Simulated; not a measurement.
How long does CCSD(T) take for SiH2SO2Cl?

SiH2SO2Cl (SMILES O[Si](O)([S])Cl) has 7 atoms, and is taken here as neutral and with spin multiplicity 4, which need not be its ground state. A run at the CCSD(T)/def2-SVP level (92 basis functions) needed 2.2 min, on 1 thread of an Arm Neoverse V2. Every run below took under five minutes.

Neighbour distances: Si–Cl 2.05 Å, Si–S 2.10 Å, Si–O 1.62 to 1.63 Å, O–H 0.96 Å. Single points, computed with an electronic-structure code. Settings: def2-SVP (92 functions); unrestricted. Each one ran with 1 thread of an Arm Neoverse V2.

Method     Energy (hartree)  Correlation energy (hartree)  Wall time  Notes
BLYP       −1298.91776       –                             23 s
PBE        −1298.28877       –                             24 s
r²SCAN     −1298.79151       –                             70 s
HF         −1296.26575       –                             22 s
B3LYP      −1298.98391       –                             32 s
CAM-B3LYP  −1298.91017       –                             34 s
PBE0       −1298.37014       –                             34 s
MP2        −1296.95086       −0.68511                      15 s       17 frozen orbitals
CCSD(T)    −1297.01385       −0.74810                      2.2 min    17 frozen orbitals

No ratio to PBE is drawn for the higher levels, because of different settings or searches for a lower state. MP2 gives 92 % of the correlation energy of CCSD(T).

The CCSD(T) run was launched with:
    dft run input.yaml --threads 1 --pin off --max-ram 2610MiB --events-out events.jsonl --progress --plain --runs-dir runs

Each time is the wall time of a single run on a shared host, where other jobs can slow it. The program was a development build of December 2026, and later builds may differ in speed. Unless noted, its times include a search for a lower state from other starts. The results hold for the settings shown, and need not be converged.
